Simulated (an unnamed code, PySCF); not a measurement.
# BHCl2 at 18 levels of theory: results, times and hardware

BHCl2 has 4 atoms, and is taken here as neutral and with spin multiplicity 1. A run at the CCSDT(Q)/cc-pVTZ level (112 basis functions) took 45 s in the unnamed code, on one NVIDIA H100 GPU and 2 threads of an AMD EPYC 7R13 (Zen 3).

Neighbour distances: B–Cl 1.73 Å, B–H 1.19 Å. Single points, computed with the unnamed code.

| Method | Basis | Energy (hartree) | Correlation energy (hartree) | HOMO–LUMO gap (eV) | Wall time | Hardware | Notes |
| --- | --- | --- | --- | --- | --- | --- | --- |
| BLYP | cc-pVDZ (55 functions) | −945.90370 | – | – | 0.93 s | 1 thread, Arm Neoverse V1 |  |
| PBE | cc-pVDZ (55 functions) | −945.50936 | – | 5.19 | 0.96 s | 1 thread, Arm Neoverse V1 |  |
| B97M-V | cc-pVDZ (55 functions) | −945.70938 | – | – | 3.8 s | 1 thread, Arm Neoverse V1 |  |
| r²SCAN | cc-pVDZ (55 functions) | −945.85426 | – | – | 2.2 s | 1 thread, Arm Neoverse V1 |  |
| HF | cc-pVTZ (112 functions) | −944.39024 | – | – | 1.4 s | 1 thread, AMD EPYC 7R13 (Zen 3) | unrestricted |
| B3LYP | cc-pVDZ (55 functions) | −945.96297 | – | – | 1.2 s | 1 thread, Arm Neoverse V1 |  |
| PBE0 | cc-pVDZ (55 functions) | −945.59460 | – | 7.58 | 1.3 s | 1 thread, Arm Neoverse V1 |  |
| ωB97M-V | cc-pVDZ (55 functions) | −945.87405 | – | 11.96 | 4.9 s | 1 thread, Arm Neoverse V1 |  |
| B2PLYP | cc-pVDZ (55 functions) | −945.60928 | – | – | 2.0 s | 1 thread, Arm Neoverse V1 | 11 frozen orbitals |
| MP2 | def2-SVP (55 functions) | −944.38625 | −0.35115 | – | 0.30 s | 1 thread, Arm Neoverse V1 | 11 frozen orbitals; unrestricted; no search from other starts |
| RPA@PBE | cc-pVDZ (55 functions) | −944.90772 | −0.57684 | – | 1.4 s | 1 thread, Arm Neoverse V1 | 11 frozen orbitals |
| CCSD(T) | cc-pVDZ (55 functions) | −944.74745 | −0.39413 | – | 0.81 s | 1 thread, Arm Neoverse V1 | 11 frozen orbitals |
| CCSD(T) | cc-pVTZ (112 functions) | −944.92455 | −0.53429 | – | 3.4 s | 1 thread, AMD EPYC 7R13 (Zen 3) | 11 frozen orbitals |
| BCCD(T) | cc-pVDZ (55 functions) | −944.74754 | −0.39422 | – | 0.96 s | 1 thread, Arm Neoverse V1 | 11 frozen orbitals |
| CCSDT(Q) | cc-pVDZ (55 functions) | −944.74891 | −0.39559 | – | 29 s | 1 thread, Arm Neoverse V1 | 11 frozen orbitals |
| CCSDT(Q) | cc-pVTZ (112 functions) | −944.92656 | −0.53630 | – | 45 s | 1 × NVIDIA H100 + 2 threads, AMD EPYC 7R13 (Zen 3) | 11 frozen orbitals |

On like hardware and at like settings, B2PLYP/cc-pVDZ took about 0.52 times as long as B97M-V/cc-pVDZ, RPA@PBE/cc-pVDZ about 0.38 times and CCSDT(Q)/cc-pVDZ about 7.7 times. A ratio under one can come from fewer iterations or a quieter host. No ratio to B97M-V/cc-pVDZ is drawn for some of the others, because of different hardware or settings or a very short run. CCSDT(Q)/cc-pVTZ lies 2.01 millihartree below CCSD(T)/cc-pVTZ.

Another geometry was used too. Neighbour distances: B–Cl 1.70 Å, B–H 1.17 Å. Single points, run with PySCF 2.14.0. Settings: STO-3G (24 functions). Each one ran with 1 thread of an Arm Neoverse V1.

| Method | Energy (hartree) | Correlation energy (hartree) | HOMO–LUMO gap (eV) | Dipole (D) | Notes |
| --- | --- | --- | --- | --- | --- |
| PBE | −935.13184 | – | 5.72 | 0.59 |  |
| r²SCAN | −935.55324 | – | 6.45 | 0.71 |  |
| B3LYP | −935.57258 | – | 7.81 | 0.73 |  |
| B2PLYP | −935.20767 | – | – | – | 11 frozen orbitals |
| MP2 | −934.23065 | −0.05269 | – | – | 11 frozen orbitals |
| CISD | −934.24202 | −0.06405 | – | – | 11 frozen orbitals |
| CCSD(T) | −934.24567 | −0.06770 | – | – | 11 frozen orbitals |
| CCSDT(Q) | −934.24604 | −0.06807 | – | – | 11 frozen orbitals |

CCSDT(Q) lies 0.37 millihartree below CCSD(T).

The geometry is the same as just above. Single points, run with the unnamed code. Settings: STO-3G (24 functions). Hardware for each run: 1 thread of an Arm Neoverse N1.

| Method | Energy (hartree) | Wall time | Notes |
| --- | --- | --- | --- |
| revPBE | −935.40645 | 1.9 s |  |
| full CI | −934.24600 | 2.7 s | 11 frozen orbitals |

With matching settings and hardware, full CI took about 1.4 times as long as revPBE.

Neighbour distances at the start: B–Cl 1.86 Å, B–H 1.19 Å. Geometry optimisations, computed with the unnamed code. Settings: def2-SVP (55 functions).

| Method | Energy (hartree) | Dipole (D) | Wall time | Hardware |
| --- | --- | --- | --- | --- |
| PBE | −945.19373 | 0.21 | 5.1 s | 1 thread, Arm Neoverse V1 |
| r²SCAN-D4 | −945.54184 | 0.38 | 10 s | 1 thread, Arm Neoverse V2 |
| B3LYP | −945.64658 | 0.32 | 8.1 s | 1 thread, Arm Neoverse V2 |

No ratio to PBE is drawn for r²SCAN-D4 or B3LYP, since the runs differ in hardware.

The CCSDT(Q)/cc-pVTZ run was launched with `dft run in.yaml --threads 2 --pin off --events-out ev --progress --plain --max-ram 24576MiB --backend cuda --devices 0, --max-vram 18GiB`.

Times are wall-clock times, each measured once on a shared host, where other jobs can slow it. Other jobs may have used the GPU too. The unnamed code was a development build of December 2026, and later builds may differ in speed. Unless noted, its times include a search for a lower state from other starts. The results hold for the settings shown, and need not be converged.
